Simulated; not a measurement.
# Timings for C2HClFNO: PBE and r²SCAN

C2HClFNO (SMILES FC1N=C(Cl)O1) has 7 atoms, and is taken here as neutral and with spin multiplicity 1. A geometry optimisation at the r²SCAN-D4/STO-3G level (35 basis functions) needed 35 s, on 1 thread of an Arm Neoverse V1.

Neighbour distances at the start include: C–Cl 1.65 Å, C–F 1.28 Å, C–O 1.39 to 1.42 Å, C–N 1.25 to 1.44 Å. Geometry optimisations, run with an electronic-structure code.
- PBE-D4 (def2-SVP, 93 functions): 5.5 s on 4 threads of an Intel Xeon Platinum 8488C (Sapphire Rapids); energy −765.90304 hartree, dipole 1.37 D
- r²SCAN-D4 (STO-3G, 35 functions): 35 s on 1 thread of an Arm Neoverse V1; energy −757.51832 hartree, dipole 2.27 D

No cost ratio is given, since the runs differ in hardware and settings.

The r²SCAN-D4/STO-3G run was launched with `dft run input.yaml --threads 1 --pin off --max-ram 2048MiB --backend cpu --events-out ev --progress --plain --runs-dir out`.

Times are wall-clock times, each measured once on a host shared with other jobs, which makes it rough. The program was a development build of December 2026, and later builds may differ in speed. Unless noted, its times include a search for a lower state from other starts. The results hold for the settings shown, and need not be converged.
